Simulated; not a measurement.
# CH3OSi: results and run times by method

CH3OSi has 6 atoms, and is taken here as neutral and with spin multiplicity 2. A run at the CCSD(T)/def2-TZVPP level (146 basis functions) needed 63 s, on 2 threads of an Arm Neoverse V1. Every run below took under five minutes.

Neighbour distances include: Si–O 2.12 Å, Si–C 1.84 Å, C–O 1.44 Å, Si–H 1.52 Å. Single points, run with an electronic-structure code. Settings: def2-TZVPP (146 functions); unrestricted. Hardware for each run: 2 threads of an Arm Neoverse V1.
- PBE-D4: 3.6 s; energy −404.26698 hartree
- r²SCAN-D4: 8.0 s; energy −404.45419 hartree
- B3LYP-D4: 3.7 s; energy −404.57078 hartree
- PBE0-D4: 4.2 s; energy −404.29263 hartree
- ωB97M-V: 13 s; energy −404.47831 hartree
- CCSD(T) (7 frozen orbitals): 63 s; energy −403.87517 hartree, correlation energy −0.54036 hartree

No ratio to PBE-D4 is drawn for the higher levels, because of different settings or searches for a lower state.

The CCSD(T) run was launched with `dft run in.yaml --threads 2 --pin off --events-out ev --progress --plain --max-ram 4352MiB`.

Times are wall-clock times, each measured once on a shared host, where other jobs can slow it. The times of the program are those of a development build of December 2026. Unless noted, its times include a search for a lower state from other starts. The results hold for the settings shown, and need not be converged.
